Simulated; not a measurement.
How long does CCSD(T) take for CH3AlOSi?

CH3AlOSi has 7 atoms, and is taken here as neutral and with spin multiplicity 1. A run at the CCSD(T)/def2-TZVPP level (188 basis functions) needed 31 s, on 2 threads of an Arm Neoverse V2.

Neighbour distances include: Al–O 1.67 Å, Si–C 1.71 Å, Al–C 1.80 Å, Si–H 1.49 Å. Single points, computed with an electronic-structure code. Settings: def2-TZVPP (188 functions). Each run used 2 threads of an Arm Neoverse V2.

Method     Energy (hartree)  Correlation energy (hartree)  HOMO–LUMO gap (eV)  Wall time  Notes
PBE-D4     −646.64556        –                             –                   1.6 s
r²SCAN-D4  −646.94226        –                             –                   3.5 s
B3LYP-D4   −647.10868        –                             –                   2.0 s
PBE0-D4    −646.68925        –                             4.40                2.3 s
ωB97M-V    −646.97758        –                             –                   7.5 s
CCSD(T)    −645.95856        −0.64366                      –                   31 s       12 frozen orbitals

At the same numerical settings on the same kind of machine, r²SCAN-D4 took about 2.2 times as long as PBE-D4, ωB97M-V about 4.8 times and CCSD(T) about 20 times.

The CCSD(T) run was launched with:
    dft run in.yaml --threads 2 --pin off --events-out ev --progress --plain --max-ram 4352MiB

Times are wall-clock times, each measured once on a host shared with other jobs, which makes it rough. The times of the program are those of a development build of December 2026. Unless noted, its times include a search for a lower state from other starts. Results belong to these settings; their convergence is not shown here.
